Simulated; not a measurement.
How long does r²SCAN take for C3H2FMg?

C3H2FMg has 7 atoms, and is taken here with a charge of −1 and with spin multiplicity 1. A run at the r²SCAN-D4/def2-SVPD level (120 basis functions) needed 0.84 s, on 2 threads of an AMD EPYC 9B45 (Zen 5). Every run below took under ten seconds.

Neighbour distances: Mg–C 2.09 Å, C–C 1.26 to 1.35 Å, C–H 1.08 Å. No bond of normal length joins C3H2Mg and F, which come within 2.11 Å. Single points, computed with an electronic-structure code. Hardware for each run: 2 threads of an AMD EPYC 9B45 (Zen 5).

Method     Basis                      Energy (hartree)  Wall time  Notes
r²SCAN-D4  def2-SVPD (120 functions)  −414.97752        0.84 s     no search from other starts
HF         STO-3G (31 functions)      −407.95285        0.08 s

No cost ratio is given, since the runs differ in settings.

The r²SCAN-D4/def2-SVPD run was launched with:
    dft run input.yaml --threads 2 --pin off --max-ram 4350MiB --events-out events.jsonl --progress --plain --runs-dir runs

Times are wall-clock times, each measured once on a host shared with other jobs, which makes it rough. The times of the program are those of a development build of December 2026. Unless noted, its times include a search for a lower state from other starts. The results hold for the settings shown, and need not be converged.
